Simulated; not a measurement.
# The cost of calculations on CdZn7Te8

The system is a periodic cell of composition CdZn7Te8. A run at the r²SCAN level (64 atoms, 1×1×1 shifted k mesh) finished in 16 s, on one NVIDIA H100 GPU and 4 threads of an AMD EPYC 7R13 (Zen 3).

Cell: 64 atoms, space group Cm, edges of 12.237 Å, angles of 90°, 28.63 Å³ per atom. Single point with forces, populations and analysis of states, run with an electronic-structure code. Settings: plane waves to 500 eV with PAW; a 1×1×1 shifted k mesh; no spin polarisation; symmetry off. r²SCAN took 16 s on one NVIDIA H100 GPU and 4 threads of an AMD EPYC 7R13 (Zen 3). Result: gap 2.44 eV, largest force 0.040 eV/Å.

Starting cell: 64 atoms, space group P1, edges of 12.233 Å, angles of 90°, 28.61 Å³ per atom. Relaxation of the atoms and part of the cell, run with an electronic-structure code. Further output: populations. Settings: plane waves to 420 eV with PAW; a 1×1×1 shifted k mesh; no spin polarisation; symmetry off. PBEsol took 22 s on one NVIDIA H100 GPU and 4 threads of an AMD EPYC 7R13 (Zen 3). Result: relaxed volume 28.63 Å³/atom, gap 1.92 eV.

The r²SCAN run was launched with `dft run in.yaml --threads 4 --pin off --max-ram 61750MiB --runs-dir r --events-out ev --progress --plain --backend cuda --devices 0, --max-vram 37GiB`.

Times are wall-clock times, each measured once on a host shared with other jobs, which makes it rough. Other jobs may have used the GPU too. The program was a development build of December 2026, and later builds may differ in speed. Gaps are read on the k mesh, which can miss the band edges. The results hold for the settings shown, and need not be converged.
